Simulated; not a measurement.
# C42H24: results and run times by method

C42H24 has 66 atoms, and is taken here with a charge of −1 and with spin multiplicity 2. A run at the B3LYP-D4/def2-SVP level (708 basis functions) finished in 17 s, on one NVIDIA H100 GPU and 2 threads of an AMD EPYC 7R13 (Zen 3), building on an earlier run.

Neighbour distances: C–C 1.37 to 1.45 Å, C–H 1.09 Å. Single points, run with an electronic-structure code. Settings: def2-SVP (708 functions); unrestricted; no search from other starts; density fitting. Hardware for each run: one NVIDIA H100 GPU and 2 threads of an AMD EPYC 7R13 (Zen 3).
- PBE-D4 (started from an earlier run): 14 s; energy −1612.03726 hartree
- B3LYP-D4 (started from an earlier run): 17 s; energy −1614.11519 hartree
- PBE0-D4: 31 s; energy −1612.16259 hartree

No ratio to PBE-D4 is drawn for B3LYP-D4 or PBE0-D4, because of different settings or a start from an earlier run. The highest filled level lies above zero in at least one run, where the extra charge is then held only by the finite basis.

The starting geometry is the same as above. Geometry optimisation, run with an electronic-structure code. Settings: def2-SVP (708 functions); unrestricted; no search from other starts; density fitting. r²SCAN-D4 took 60 s on one NVIDIA H100 GPU and 2 threads of an AMD EPYC 7R13 (Zen 3). Result: energy −1613.06082 hartree.

The highest filled level lies above zero in at least one run, where the extra charge is then held only by the finite basis.

The B3LYP-D4 run was launched with `dft run in.yaml --threads 2 --pin off --events-out ev --progress --plain --max-ram 22528MiB --backend cuda --devices 0, --max-vram 18GiB`.

Each time is the wall time of a single run on a host shared with other jobs, which makes it rough. Other jobs may have used the GPU too. The times of the program are those of a development build of December 2026. The results hold for the settings shown, and need not be converged.
